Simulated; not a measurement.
# The cost of calculations on SrBrF

The system is a crystal of composition SrBrF. A relaxation of cell and atoms at the r²SCAN+rVV10 level (6 atoms, 6×6×4 k mesh) finished in 2.1 min, on 2 threads of an Arm Neoverse V2. Every run below took under five minutes.

Starting cell: 6 atoms, space group Pmmn, edges of 4.287, 4.414 and 9.069 Å, angles of 90°, 28.60 Å³ per atom. Relaxation of cell and atoms, run with an electronic-structure code. Further output: fields on a grid. Settings: plane waves to 500 eV with PAW; a 6×6×4 k mesh; no spin polarisation. r²SCAN+rVV10 took 2.1 min on 2 threads of an Arm Neoverse V2. Result: relaxed volume 28.01 Å³/atom, gap 3.88 eV.

Starting cell: 6 atoms, space group Pmmn, edges of 3.565, 4.107 and 8.995 Å, angles of 90°, 21.95 Å³ per atom. Relaxation of cell and atoms, computed with an electronic-structure code. Settings: plane waves to 420 eV with PAW; a 6×6×2 k mesh; no spin polarisation. PBEsol took 53 s on 2 threads of an Arm Neoverse V2. Result: relaxed volume 28.60 Å³/atom, gap 3.54 eV.

The r²SCAN+rVV10 run was launched with `dft run input.yaml --threads 2 --pin off --max-ram 2211MiB --backend cpu --events-out ev --progress --plain --runs-dir out`.

Times are wall-clock times, each measured once on a shared host, where other jobs can slow it. The program was a development build of December 2026, and later builds may differ in speed. Gaps are read on the k mesh, which can miss the band edges. The results hold for the settings shown, and need not be converged.
